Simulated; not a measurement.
# The cost of calculations on Al4P3

Al4P3 has 7 atoms, and is taken here as neutral and with spin multiplicity 2. A run at the CCSD(T)/def2-SVP level (126 basis functions) finished in 54 s, on 4 threads of an Intel Xeon at 2.5 GHz, building on an earlier run. Every run below took under five minutes.

Neighbour distances: Al–P 2.19 to 2.25 Å, Al–Al 2.50 to 2.86 Å. Single points, computed with an electronic-structure code. Settings: unrestricted; no search from other starts; started from an earlier run. Each one ran with 4 threads of an Intel Xeon at 2.5 GHz.

| Method | Basis | Energy (hartree) | Correlation energy (hartree) | Dipole (D) | Wall time | Notes |
| --- | --- | --- | --- | --- | --- | --- |
| PBE-D4 | def2-TZVP (259 functions) | −1992.94274 | – | 2.87 | 24 s | also forces |
| r²SCAN-D4 | def2-TZVP (259 functions) | −1993.74824 | – | – | 46 s |  |
| BHLYP-D4 | def2-TZVP (259 functions) | −1993.90829 | – | – | 66 s |  |
| PBE0-D4 | def2-TZVP (259 functions) | −1993.09736 | – | – | 74 s |  |
| r²SCAN0-D4 | def2-TZVP (259 functions) | −1993.70605 | – | – | 90 s |  |
| CCSD(T) | def2-SVP (126 functions) | −1989.93339 | −0.64380 | – | 54 s | 35 frozen orbitals |

No ratio to PBE-D4/def2-TZVP is drawn for the higher levels, since the runs differ in settings.

The CCSD(T)/def2-SVP run was launched with `dft run in.yaml --threads 4 --pin off --events-out ev --progress --plain --max-ram 4787MiB`.

Each time is the wall time of a single run on a shared host, where other jobs can slow it. The times of the program are those of a development build of December 2026. Results belong to these settings; their convergence is not shown here.
